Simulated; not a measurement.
# BeGa36N36: results and run times by method

The system is a supercell of composition BeGa36N36 with a charge of +1 per cell. A run at the HSE06 level (73 atoms, 1×1×1 shifted k mesh) took 82 s, on one NVIDIA H100 GPU and 4 threads of an AMD EPYC 7R13 (Zen 3), building on an earlier run.

Cell: 73 atoms, edges of 9.656, 9.656 and 10.487 Å, angles of 90°, 90° and 120°, 11.60 Å³ per atom. Single points with forces, computed with an electronic-structure code. Settings: spin-polarised; total moment held. Each run used one NVIDIA H100 GPU and 4 threads of an AMD EPYC 7R13 (Zen 3).
- PBE (plane waves to 420 eV with PAW (an earlier set); 2×2×2 shifted mesh; started from an earlier run; also populations, field gradients and analysis of states): 23 s; no gap, largest force 0.335 eV/Å, net moment 1.00 μB
- r²SCAN (plane waves to 500 eV with PAW (an earlier set); 2×2×2 shifted mesh): 13 s; gap 0.06 eV, largest force 0.139 eV/Å, net moment 1.00 μB
- HSE06 (plane waves to 420 eV with PAW (an earlier set); 1×1×1 shifted mesh; started from an earlier run; also populations, field gradients and analysis of states): 82 s; gap 1.06 eV, largest force 0.321 eV/Å, net moment 1.00 μB

No ratio to PBE is drawn for r²SCAN or HSE06, since the runs differ in settings.

Each time is the wall time of a single run on a shared host, where other jobs can slow it. Other jobs may have used the GPU too. The times of the program are those of a development build of December 2026. With spin, its times can include a search for a lower state. Gaps lie between the cell's highest filled and lowest empty level on the k mesh. The 1×1×1 mesh is coarse, and a denser one would cost more. Results belong to these settings; their convergence is not shown here.
